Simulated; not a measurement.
How long does r²SCAN take for Zr3CuO4?

The system is a crystal of composition Zr3CuO4. A run at the r²SCAN level (8 atoms, 10×10×4 k mesh) needed 38 s, on 1 thread of an Intel Xeon 6975P-C (Granite Rapids). Every run below took under five minutes.

Cell: 8 atoms, space group Pmmm, edges of 2.952, 3.029 and 11.223 Å, angles of 90°, 12.54 Å³ per atom. Single points with forces and stress, run with an electronic-structure code. Settings: a 10×10×4 k mesh; no spin polarisation. Each one ran with 1 thread of an Intel Xeon 6975P-C (Granite Rapids).

Method  Basis        Gap (eV)  Pressure (GPa)  Largest force (eV/Å)  Wall time  Notes
PBE     PAW, 420 eV  none      0.0             0.006                 88 s       also bands on a path, DOS, Bader charges and populations
r²SCAN  PAW, 500 eV  none      −3.0            0.119                 38 s

No ratio is drawn from the two times, since the runs differ in settings.

The r²SCAN run was launched with:
    dft run input.yaml --threads 1 --pin off --max-ram 2560MiB --backend cpu --events-out ev --progress --plain --runs-dir out

Times are wall-clock times, each measured once on a shared host, where other jobs can slow it. The program was a development build of December 2026, and later builds may differ in speed. The results hold for the settings shown, and need not be converged.
